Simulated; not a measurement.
# Timings for CH6Al: HF and PBE0

CH6Al has 8 atoms, and is taken here as neutral and with spin multiplicity 2. A geometry optimisation at the PBE0/def2-SVP level (62 basis functions) finished in 23 s, on 1 thread of an Arm Neoverse V1.

Neighbour distances at the start: Al–C 1.97 Å, Al–H 1.62 Å, C–H 1.10 Å, H–H 0.72 Å. No bond of normal length joins CH4Al and H2, which come within 2.77 Å. Geometry optimisation, run with an electronic-structure code. Settings: def2-SVP (62 functions); unrestricted. PBE0 took 23 s on 1 thread of an Arm Neoverse V1. Result: energy −283.77554 hartree, dipole 0.68 D.

Neighbour distances at the start: Al–C 1.98 Å, Al–H 1.59 Å, C–H 1.09 to 1.10 Å, H–H 0.71 Å. No bond of normal length joins CH4Al and H2, which come within 2.76 Å. Geometry optimisation, run with an electronic-structure code. Settings: def2-SVP (62 functions); unrestricted. HF took 14 s on 1 thread of an Arm Neoverse V2. Result: energy −283.09527 hartree, dipole 0.60 D.

The PBE0 run was launched with `dft run input.yaml --threads 1 --pin off --max-ram 2048MiB --backend cpu --events-out ev --progress --plain --runs-dir out`.

Each time is the wall time of a single run on a host shared with other jobs, which makes it rough. The program was a development build of December 2026, and later builds may differ in speed. Unless noted, its times include a search for a lower state from other starts. The results hold for the settings shown, and need not be converged.
